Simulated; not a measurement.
# What r²SCAN and CCSD(T) cost for C3H7BeF

C3H7BeF (SMILES CC[CH2][Be][F]) has 12 atoms, and is taken here as neutral and with spin multiplicity 1. A run at the CCSD(T)/def2-SVP level (100 basis functions) needed 25 s, on 2 threads of an AMD EPYC (Zen 3).

Neighbour distances: Be–F 1.39 Å, C–C 1.53 to 1.54 Å, Be–C 1.67 Å, C–H 1.10 to 1.11 Å. Single points, run with an electronic-structure code. Each one ran with 2 threads of an AMD EPYC (Zen 3).

| Method | Basis | Energy (hartree) | Correlation energy (hartree) | HOMO–LUMO gap (eV) | Dipole (D) | Wall time | Notes |
| --- | --- | --- | --- | --- | --- | --- | --- |
| PBE0 | def2-TZVPD (236 functions) | −233.02421 | – | 7.96 | 1.57 | 27 s | also forces |
| MP2 | def2-TZVPP (241 functions) | −232.78307 | −0.85327 | – | – | 16 s | 4 frozen orbitals |
| CCSD(T) | def2-SVP (100 functions) | −232.37518 | −0.71834 | – | – | 25 s | 4 frozen orbitals |

No ratio to PBE0/def2-TZVPD is drawn for MP2/def2-TZVPP or CCSD(T)/def2-SVP, since the runs differ in settings.

Another geometry was used too. Neighbour distances: Be–F 1.38 Å, C–C 1.53 to 1.54 Å, Be–C 1.73 Å, C–H 1.09 Å. Single point, computed with an electronic-structure code. Settings: def2-SVP (100 functions); no search from other starts. r²SCAN-D4 took 4.5 s on 2 threads of an AMD EPYC (Zen 3). Result: energy −232.88957 hartree.

The CCSD(T)/def2-SVP run was launched with `dft run input.yaml --threads 2 --pin off --max-ram 4350MiB --events-out events.jsonl --progress --plain --runs-dir runs`.

Each time is the wall time of a single run on a shared host, where other jobs can slow it. The times of the program are those of a development build of December 2026. Unless noted, its times include a search for a lower state from other starts. Results belong to these settings; their convergence is not shown here.
